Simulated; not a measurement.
# What HF and r²SCAN cost for AlBSiH4O

AlBSiH4O has 8 atoms, and is taken here as neutral and with spin multiplicity 1. A run at the r²SCAN-D4/def2-SVP level (84 basis functions) finished in 1.5 s, on 2 threads of an Arm Neoverse V1.

Neighbour distances include: Al–Si 2.49 Å, Si–O 1.67 Å, Al–B 2.14 Å, B–O 1.34 Å. No bond of normal length joins AlBSiH2O, H and H, which come within 0.84 Å. Single points, computed with an electronic-structure code. Each run used 2 threads of an Arm Neoverse V1.

| Method | Basis | Energy (hartree) | Wall time | Notes |
| --- | --- | --- | --- | --- |
| r²SCAN-D4 | def2-SVP (84 functions) | −633.94402 | 1.5 s | no search from other starts |
| HF | STO-3G (32 functions) | −625.01915 | 0.12 s |  |

No cost ratio is given, since the runs differ in settings.

The r²SCAN-D4/def2-SVP run was launched with `dft run input.yaml --threads 2 --pin off --max-ram 4350MiB --events-out events.jsonl --progress --plain --runs-dir runs`.

Times are wall-clock times, each measured once on a host shared with other jobs, which makes it rough. The program was a development build of December 2026, and later builds may differ in speed. Unless noted, its times include a search for a lower state from other starts. The results hold for the settings shown, and need not be converged.
